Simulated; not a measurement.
The cost of calculations on CH4O3Si

CH4O3Si (SMILES O[Si]1(O)CO1) has 9 atoms, and is taken here as neutral and with spin multiplicity 1. A run at the CCSD(T)/def2-TZVPP level (222 basis functions) took 3.1 min, on 2 threads of an Arm Neoverse V1.

Neighbour distances include: Si–O 1.62 to 1.63 Å, Si–C 1.79 Å, C–O 1.52 Å, O–H 0.96 Å. Single points, computed with an electronic-structure code. Each one ran with 2 threads of an Arm Neoverse V1.

Method      Basis                       Energy (hartree)  Correlation energy (hartree)  HOMO–LUMO gap (eV)  Dipole (D)  Wall time  Notes
LDA         def2-TZVPP (222 functions)  −552.77227        –                             5.37                –           1.7 s
revPBE-D4   def2-TZVPP (222 functions)  −555.76863        –                             5.41                –           3.0 s
B97M-V      def2-TZVPP (222 functions)  −555.75946        –                             6.02                –           14 s
r²SCAN-D4   def2-TZVPP (222 functions)  −555.74661        –                             6.25                1.35        7.5 s      also forces
HSE06-D4    def2-TZVPP (222 functions)  −555.47684        –                             6.96                –           4.3 s
PBE0-D4     def2-TZVPP (222 functions)  −555.49567        –                             7.74                –           4.0 s
r²SCAN0-D4  def2-TZVPP (222 functions)  −555.70269        –                             8.31                –           7.5 s
PBE-QIDH    def2-TZVPP (222 functions)  −555.37305        –                             –                   –           8.0 s      9 frozen orbitals
MP2         def2-QZVPP (418 functions)  −555.03759        −1.07174                      –                   –           28 s       9 frozen orbitals
RPA@PBE     def2-TZVPP (222 functions)  −555.41705        −1.53500                      –                   –           8.0 s      9 frozen orbitals
CCSD(T)     def2-TZVPP (222 functions)  −554.99083        −1.04759                      –                   –           3.1 min    9 frozen orbitals

At the same numerical settings on the same kind of machine, PBE-QIDH/def2-TZVPP took about 4.7 times as long as LDA/def2-TZVPP, RPA@PBE/def2-TZVPP about 4.7 times and CCSD(T)/def2-TZVPP about 110 times. No ratio to LDA/def2-TZVPP is drawn for r²SCAN-D4/def2-TZVPP or MP2/def2-QZVPP, since the runs differ in settings.

The CCSD(T)/def2-TZVPP run was launched with:
    dft run in.yaml --threads 2 --pin off --events-out ev --progress --plain --max-ram 4352MiB

Times are wall-clock times, each measured once on a shared host, where other jobs can slow it. The program was a development build of December 2026, and later builds may differ in speed. Unless noted, its times include a search for a lower state from other starts. Results belong to these settings; their convergence is not shown here.
